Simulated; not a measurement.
# GdH3: results and run times by method

The system is a crystal of composition GdH3. A relaxation of cell and atoms at the r²SCAN level (8 atoms, 12×12×6 k mesh) finished in 2.7 min, on 1 thread of an Intel Xeon Platinum 8375C (Ice Lake). Every run below took under five minutes.

Starting cell: 8 atoms, space group P6_3/mmc, edges of 3.722, 3.722 and 6.708 Å, angles of 90°, 90° and 120°, 10.06 Å³ per atom. Relaxations of cell and atoms, computed with an electronic-structure code. Further output: populations. Settings: a 12×12×6 k mesh; spin-polarised.
- PBE (plane waves to 420 eV with PAW): 3.1 min on 1 thread of an Arm Neoverse N1; relaxed volume 10.07 Å³/atom, no gap, net moment 13.99 μB
- r²SCAN (plane waves to 500 eV with PAW): 2.7 min on 1 thread of an Intel Xeon Platinum 8375C (Ice Lake); relaxed volume 10.04 Å³/atom, no gap, net moment 14.00 μB

No ratio is drawn from the two times, since the runs differ in hardware and settings.

The r²SCAN run was launched with `dft run input.yaml --threads 1 --pin off --max-ram 2560MiB --backend cpu --events-out ev --progress --plain --runs-dir out`.

Each time is the wall time of a single run on a host shared with other jobs, which makes it rough. The program was a development build of December 2026, and later builds may differ in speed. With spin, its times can include a search for a lower state. Some runs may not have reached the lowest state. Results belong to these settings; their convergence is not shown here.
